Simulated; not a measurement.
The cost of calculations on C2H6N2

C2H6N2 (SMILES C1NCN1) has 10 atoms, and is taken here as neutral and with spin multiplicity 1. A run at the CCSD(T)/def2-TZVPP level (208 basis functions) took 66 s, on 2 threads of an Arm Neoverse V2. Every run below took under five minutes.

Neighbour distances: C–N 1.47 Å, N–H 1.01 Å, C–H 1.09 to 1.10 Å. Single points, computed with an electronic-structure code. Each run used 2 threads of an Arm Neoverse V2.

Method     Basis                       Energy (hartree)  Correlation energy (hartree)  HOMO–LUMO gap (eV)  Dipole (D)  Wall time  Notes
LDA        def2-TZVPP (208 functions)  −187.70648        –                             5.06                –           1.2 s
revPBE-D4  def2-TZVPP (208 functions)  −189.30898        –                             5.18                –           2.3 s
B97M-V     def2-TZVPP (208 functions)  −189.32229        –                             5.81                –           10 s
r²SCAN-D4  def2-TZVPP (208 functions)  −189.22971        –                             6.16                2.45        6.0 s      also forces
BHLYP-D4   def2-TZVPP (208 functions)  −189.22972        –                             9.40                –           2.3 s
HSE06-D4   def2-TZVPP (208 functions)  −189.11555        –                             6.63                –           3.4 s
PBE0-D4    def2-TZVPP (208 functions)  −189.12631        –                             7.40                –           3.0 s
B2PLYP     def2-TZVPP (208 functions)  −189.17935        –                             –                   –           4.4 s      4 frozen orbitals
MP2        def2-QZVPP (408 functions)  −188.95448        −0.80529                      –                   –           19 s       4 frozen orbitals
RPA@PBE    def2-TZVPP (208 functions)  −189.31907        −1.21818                      –                   –           4.7 s      4 frozen orbitals
CCSD(T)    def2-TZVPP (208 functions)  −188.95648        −0.81633                      –                   –           66 s       4 frozen orbitals

At the same numerical settings on the same kind of machine, B2PLYP/def2-TZVPP took about 3.5 times as long as LDA/def2-TZVPP, RPA@PBE/def2-TZVPP about 3.8 times and CCSD(T)/def2-TZVPP about 53 times. No ratio to LDA/def2-TZVPP is drawn for r²SCAN-D4/def2-TZVPP or MP2/def2-QZVPP, since the runs differ in settings.

The CCSD(T)/def2-TZVPP run was launched with:
    dft run in.yaml --threads 2 --pin off --events-out ev --progress --plain --max-ram 4352MiB

Each time is the wall time of a single run on a shared host, where other jobs can slow it. The program was a development build of December 2026, and later builds may differ in speed. Unless noted, its times include a search for a lower state from other starts. The results hold for the settings shown, and need not be converged.
